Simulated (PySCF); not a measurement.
What HSE06 and PBE0 cost for C5H3N2O2

C5H3N2O2 (SMILES O=C([O-])c1ncccn1) has 12 atoms, and is taken here with a charge of −1 and with spin multiplicity 1. A TDDFT calculation at the PBE0/def2-SVPD level (210 basis functions) needed 24 s in PySCF, on 1 thread of an AMD EPYC 7B13 (Zen 3). Every run below took under a minute.

Neighbour distances: C–O 1.23 Å, C–N 1.32 to 1.33 Å, C–C 1.39 to 1.58 Å, C–H 1.08 to 1.09 Å. TDDFT calculations with polarisability, run with PySCF 2.14.0 (with in-house routines). Settings: density fitting. Hardware for each run: 1 thread of an AMD EPYC 7B13 (Zen 3).

Method  Basis                         Lowest singlet excitation (eV)  HOMO–LUMO gap (eV)  Wall time  Notes
HSE06   ANO-RCC-VDZP (141 functions)  3.98                            4.75                24 s       1 singlet; Tamm–Dancoff; continuum solvent, methanol
PBE0    def2-SVPD (210 functions)     2.96                            4.04                24 s       6 singlets and 2 triplets

No ratio is drawn from the two times, since the runs differ in settings.

Times are wall-clock times, each measured once on a shared host, where other jobs can slow it. Results belong to these settings; their convergence is not shown here.
